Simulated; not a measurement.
# Th3Sb4: results and run times by method

The system is a crystal of composition Th3Sb4. A relaxation of the atoms at the r²SCAN level (14 atoms, 4×4×4 k mesh) needed 4.4 min, on 1 thread of an Arm Neoverse V2. Every run below took under five minutes.

Starting cell: 14 atoms, space group I-43d, edges of 8.116 Å, angles of 109.5°, 29.40 Å³ per atom. Relaxations of the atoms, run with an electronic-structure code. Further output: populations and field gradients. Settings: no spin polarisation. Each run used 1 thread of an Arm Neoverse V2.

| Method | Basis | k mesh | Gap (eV) | Wall time | Notes |
| --- | --- | --- | --- | --- | --- |
| PBE | PAW, 420 eV | 5×5×5 | 0.02 | 3.3 min | also fields on a grid |
| r²SCAN | PAW, 500 eV | 4×4×4 | 0.23 | 4.4 min |  |

No ratio is drawn from the two times, since the runs differ in settings.

The r²SCAN run was launched with `dft run input.yaml --threads 1 --pin off --max-ram 3072MiB --backend cpu --events-out ev --progress --plain --runs-dir out`.

Times are wall-clock times, each measured once on a shared host, where other jobs can slow it. The program was a development build of December 2026, and later builds may differ in speed. Gaps are read on the k mesh, which can miss the band edges. The results hold for the settings shown, and need not be converged.
